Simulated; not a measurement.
# How long does r²SCAN take for Al2As5?

The system is a crystal of composition Al2As5. A run at the r²SCAN level (7 atoms, 6×6×6 k mesh) finished in 60 s, on 1 thread of an Intel Xeon at 2.7 GHz.

Cell: 7 atoms, space group C2/m, edges of 5.845, 5.845 and 5.136 Å, angles of 99.6°, 99.6° and 82.7°, 24.25 Å³ per atom. Single points with forces and stress, computed with an electronic-structure code. Settings: a 6×6×6 k mesh; no spin polarisation. Each one ran with 1 thread of an Intel Xeon at 2.7 GHz.
- PBE (plane waves to 420 eV with PAW; also bands on a path, DOS, Bader charges, populations and fields on a grid): 3.4 min; no gap, pressure 0.0 GPa, largest force 0.002 eV/Å
- r²SCAN (plane waves to 500 eV with PAW): 60 s; no gap, pressure −1.7 GPa, largest force 0.241 eV/Å

No cost ratio is given, since the runs differ in settings.

The r²SCAN run was launched with `dft run input.yaml --threads 1 --pin off --max-ram 2560MiB --backend cpu --events-out ev --progress --plain --runs-dir out`.

Each time is the wall time of a single run on a shared host, where other jobs can slow it. The program was a development build of December 2026, and later builds may differ in speed. Results belong to these settings; their convergence is not shown here.
